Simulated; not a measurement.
# BGeSiH7O: results and run times by method

BGeSiH7O (SMILES [H][Ge-]=[O+]B.[SiH4]) has 11 atoms, and is taken here as neutral and with spin multiplicity 1. A run at the r²SCAN-D4/def2-SVP level (113 basis functions) took 1.3 s, on 2 threads of an Intel Xeon 6975P-C (Granite Rapids).

Neighbour distances include: Ge–O 1.73 Å, B–O 1.32 Å, Ge–H 1.69 Å, Si–H 1.46 to 1.47 Å. No bond of normal length joins BGeH3O and SiH4, which come within 3.17 Å. Single points, run with an electronic-structure code. Each one ran with 2 threads of an Intel Xeon 6975P-C (Granite Rapids).
- r²SCAN-D4 (def2-SVP, 113 functions; no search from other starts): 1.3 s; energy −2470.23856 hartree, HOMO–LUMO gap 2.95 eV
- HF (STO-3G, 44 functions): 0.16 s; energy −2439.63165 hartree

No cost ratio is given, since the runs differ in settings.

The r²SCAN-D4/def2-SVP run was launched with `dft run input.yaml --threads 2 --pin off --max-ram 4350MiB --events-out events.jsonl --progress --plain --runs-dir runs`.

Times are wall-clock times, each measured once on a host shared with other jobs, which makes it rough. The program was a development build of December 2026, and later builds may differ in speed. Unless noted, its times include a search for a lower state from other starts. The results hold for the settings shown, and need not be converged.
